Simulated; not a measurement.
# Ni28: results and run times by method

The system is a slab of composition Ni28. A run at the r²SCAN+rVV10 level (28 atoms, 9×9×1 k mesh) needed 2.2 min, on one NVIDIA H100 GPU and 4 threads of an AMD EPYC 7R13 (Zen 3).

Cell: 28 atoms, edges of 6.340, 6.340 and 26.047 Å, angles of 90°, 90° and 120°. Single point with forces and populations, computed with an electronic-structure code. Settings: plane waves to 500 eV with PAW (an earlier set); a 9×9×1 k mesh; spin-polarised. r²SCAN+rVV10 took 2.2 min on one NVIDIA H100 GPU and 4 threads of an AMD EPYC 7R13 (Zen 3). Result: no gap, largest force 0.388 eV/Å, net moment 21.64 μB.

Another structure of this composition, at the start: 28 atoms, edges of 6.266, 6.266 and 25.805 Å, angles of 90°, 90° and 120°. Relaxation of the atoms, run with an electronic-structure code. Further output: populations and fields on a grid. Settings: plane waves to 420 eV with PAW (an earlier set); a 6×6×1 k mesh; spin-polarised. PBE-D3(BJ) took 12 min on 8 threads of an Intel Xeon 6975P-C (Granite Rapids). Result: no gap, net moment 17.46 μB.

Each time is the wall time of a single run on a shared host, where other jobs can slow it. Other jobs may have used the GPU too. The times of the program are those of a development build of December 2026. With spin, its times can include a search for a lower state. Some runs may not have reached the lowest state. The results hold for the settings shown, and need not be converged.
